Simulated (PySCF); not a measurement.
# Timings for C7H10N: BP86, PBE0 and more

C7H10N (SMILES CC[n+]1ccccc1) has 18 atoms, and is taken here with a charge of +1 and with spin multiplicity 1. An NMR calculation at the PBE0/pcSseg-1 level (186 basis functions) finished in 68 s in PySCF, on 1 thread of an AMD EPYC. Every run below took under five minutes.

Neighbour distances: C–N 1.34 to 1.46 Å, C–C 1.38 to 1.53 Å, C–H 1.08 to 1.09 Å. NMR calculations with field gradients, run with PySCF 2.14.0 (with in-house routines). Settings: density fitting.

| Method | Basis | Mean C shielding (ppm) | Mean H shielding (ppm) | HOMO–LUMO gap (eV) | Wall time | Hardware | Notes |
| --- | --- | --- | --- | --- | --- | --- | --- |
| BP86 | pcseg-1 (162 functions) | 79.3 | 26.03 | 4.57 | 42 s | 1 thread, Arm Neoverse V1 | also a triplet excitation and fields on a grid |
| PBE0 | pcSseg-1 (186 functions) | 70.4 | 25.84 | 6.46 | 68 s | 1 thread, AMD EPYC |  |
| mPW1PW91 | pcseg-1 (162 functions) | 80.1 | 26.05 | 6.45 | 23 s | 1 thread, Arm Neoverse V1 |  |

No ratio to BP86/pcseg-1 is drawn for PBE0/pcSseg-1 or mPW1PW91/pcseg-1, since the runs differ in hardware or settings.

Each time is the wall time of a single run on a host shared with other jobs, which makes it rough. Results belong to these settings; their convergence is not shown here.
